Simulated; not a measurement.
# C2H10AlNSi at 11 levels of theory: results, times and hardware

C2H10AlNSi has 15 atoms, and is taken here as neutral and with spin multiplicity 1. A run at the CCSD(T)/def2-TZVPP level (317 basis functions) needed 17 min, on 4 threads of an Arm Neoverse V2.

Neighbour distances include: Si–N 1.77 Å, Al–N 2.09 Å, Al–C 2.00 Å, C–N 1.51 Å. Single points, run with an electronic-structure code. Each one ran with 4 threads of an Arm Neoverse V2.

| Method | Basis | Energy (hartree) | Correlation energy (hartree) | HOMO–LUMO gap (eV) | Dipole (D) | Wall time | Notes |
| --- | --- | --- | --- | --- | --- | --- | --- |
| LDA | def2-TZVPP (317 functions) | −665.52203 | – | 4.37 | – | 1.8 s |  |
| BLYP-D4 | def2-TZVPP (317 functions) | −668.92925 | – | 4.50 | – | 3.0 s |  |
| B97M-V | def2-TZVPP (317 functions) | −668.85042 | – | 4.99 | – | 12 s |  |
| r²SCAN-D4 | def2-TZVPP (317 functions) | −668.84822 | – | 5.15 | 3.66 | 6.5 s | also forces |
| HSE06-D4 | def2-TZVPP (317 functions) | −668.56648 | – | 5.77 | – | 4.5 s |  |
| PBE0-D4 | def2-TZVPP (317 functions) | −668.58853 | – | 6.54 | – | 4.1 s |  |
| ωB97X-V | def2-TZVPP (317 functions) | −668.86293 | – | 10.83 | – | 11 s |  |
| B2PLYP | def2-TZVPP (317 functions) | −668.61920 | – | – | – | 7.5 s | 13 frozen orbitals |
| MP2 | def2-QZVPP (611 functions) | −667.79708 | −0.83144 | – | – | 47 s | 13 frozen orbitals |
| RPA@PBE | def2-TZVPP (317 functions) | −668.25351 | −1.37372 | – | – | 9.5 s | 13 frozen orbitals |
| CCSD(T) | def2-TZVPP (317 functions) | −667.81667 | −0.87401 | – | – | 17 min | 13 frozen orbitals |

At the same numerical settings on the same kind of machine, B2PLYP/def2-TZVPP took about 4.3 times as long as LDA/def2-TZVPP, RPA@PBE/def2-TZVPP about 5.4 times and CCSD(T)/def2-TZVPP about 600 times. No ratio to LDA/def2-TZVPP is drawn for r²SCAN-D4/def2-TZVPP or MP2/def2-QZVPP, since the runs differ in settings.

Times are wall-clock times, each measured once on a shared host, where other jobs can slow it. The program was a development build of December 2026, and later builds may differ in speed. Unless noted, its times include a search for a lower state from other starts. The results hold for the settings shown, and need not be converged.
